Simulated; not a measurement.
# Timings for Ag2H3: PBE, RPA@PBE and more

Ag2H3 has 5 atoms, and is taken here with a charge of −1 and with spin multiplicity 5, which need not be its ground state. A run at the RPA@PBE/def2-TZVPD level (107 basis functions) needed 2.7 s, on 4 threads of an Arm Neoverse V1, building on an earlier run. Every run below took under ten seconds.

Neighbour distances: Ag–Ag 2.73 Å, Ag–H 1.73 to 1.85 Å. Single points, run with an electronic-structure code. Settings: def2-TZVPD (107 functions); unrestricted; core potential; started from an earlier run. Each run used 4 threads of an Arm Neoverse V1.

| Method | Energy (hartree) | Correlation energy (hartree) | Wall time | Notes |
| --- | --- | --- | --- | --- |
| LDA | −295.09645 | – | 0.85 s | no search from other starts |
| PBE-D4 | −295.65883 | – | 1.7 s | no search from other starts |
| r²SCAN-D4 | −295.73875 | – | 3.7 s | no search from other starts |
| LC-ωPBE | −295.65849 | – | 2.1 s | no search from other starts |
| PBE0-D4 | −295.60760 | – | 2.6 s |  |
| r²SCANh-D4 | −295.70010 | – | 4.0 s | no search from other starts |
| PBE-QIDH | −295.33728 | – | 3.0 s | no frozen orbitals; no search from other starts |
| RPA@PBE | −295.11475 | −1.41014 | 2.7 s | no frozen orbitals; no search from other starts |

No ratio to PBE-D4 is drawn for the higher levels, because of different settings or a start from an earlier run. The highest filled level lies above zero in at least one run, where the extra charge is then held only by the finite basis.

The RPA@PBE run was launched with `dft run in.yaml --threads 4 --pin off --events-out ev --progress --plain --max-ram 3916MiB`.

Each time is the wall time of a single run on a shared host, where other jobs can slow it. The times of the program are those of a development build of December 2026. Unless noted, its times include a search for a lower state from other starts. The results hold for the settings shown, and need not be converged.
